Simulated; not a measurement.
# GeH4SCl2 at 2 levels of theory: results, times and hardware

GeH4SCl2 has 8 atoms, and is taken here as neutral and with spin multiplicity 1. A geometry optimisation at the B3LYP/def2-SVP level (106 basis functions) took 41 s, on 2 threads of an Intel Xeon Platinum 8488C (Sapphire Rapids). Every run below took under a minute.

Neighbour distances at the start include: Ge–Cl 2.17 Å, Ge–S 2.25 Å, Ge–H 1.53 Å, S–H 1.35 Å. No bond of normal length joins GeH2SCl2 and H2, which come within 2.01 Å. Geometry optimisation, run with an electronic-structure code. Settings: def2-SVP (106 functions). B3LYP took 41 s on 2 threads of an Intel Xeon Platinum 8488C (Sapphire Rapids). Result: energy −3397.49220 hartree, dipole 1.90 D.

Neighbour distances at the start include: Ge–Cl 2.14 to 2.15 Å, Ge–S 2.24 Å, Ge–H 1.52 Å, S–H 1.35 Å. No bond of normal length joins GeH2SCl2 and H2, which come within 2.00 Å. Geometry optimisation, computed with an electronic-structure code. Settings: def2-SVP (106 functions). PBE0-D4 took 18 s on 2 threads of an Intel Xeon 6975P-C (Granite Rapids). Result: energy −3396.70339 hartree, dipole 1.98 D.

The B3LYP run was launched with `dft run input.yaml --threads 2 --pin off --max-ram 3072MiB --backend cpu --events-out ev --progress --plain --runs-dir out`.

Each time is the wall time of a single run on a host shared with other jobs, which makes it rough. The times of the program are those of a development build of December 2026. Unless noted, its times include a search for a lower state from other starts. Results belong to these settings; their convergence is not shown here.
